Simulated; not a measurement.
# CH5ClFInSi: results and run times by method

CH5ClFInSi has 10 atoms, and is taken here as neutral and with spin multiplicity 1. A run at the r²SCAN-D4/def2-SVP level (115 basis functions) finished in 2.0 s, on 2 threads of an Intel Xeon Platinum 8259CL (Cascade Lake). Every run below took under ten seconds.

Neighbour distances include: In–Cl 2.63 Å, In–Si 2.78 Å, Si–Cl 2.41 Å, Si–F 1.70 Å. No bond of normal length joins CH4 and InSiHClF, which come within 3.15 Å. Single points, run with an electronic-structure code. Hardware for each run: 2 threads of an Intel Xeon Platinum 8259CL (Cascade Lake).
- r²SCAN-D4 (def2-SVP, 115 functions; no search from other starts; core potential): 2.0 s; energy −1080.47804 hartree, HOMO–LUMO gap 3.38 eV
- HF (STO-3G, 60 functions): 0.87 s; energy −6561.43603 hartree

No ratio is drawn from the two times, since the runs differ in settings.

The r²SCAN-D4/def2-SVP run was launched with `dft run input.yaml --threads 2 --pin off --max-ram 4350MiB --events-out events.jsonl --progress --plain --runs-dir runs`.

Times are wall-clock times, each measured once on a host shared with other jobs, which makes it rough. The times of the program are those of a development build of December 2026. Unless noted, its times include a search for a lower state from other starts. Results belong to these settings; their convergence is not shown here.
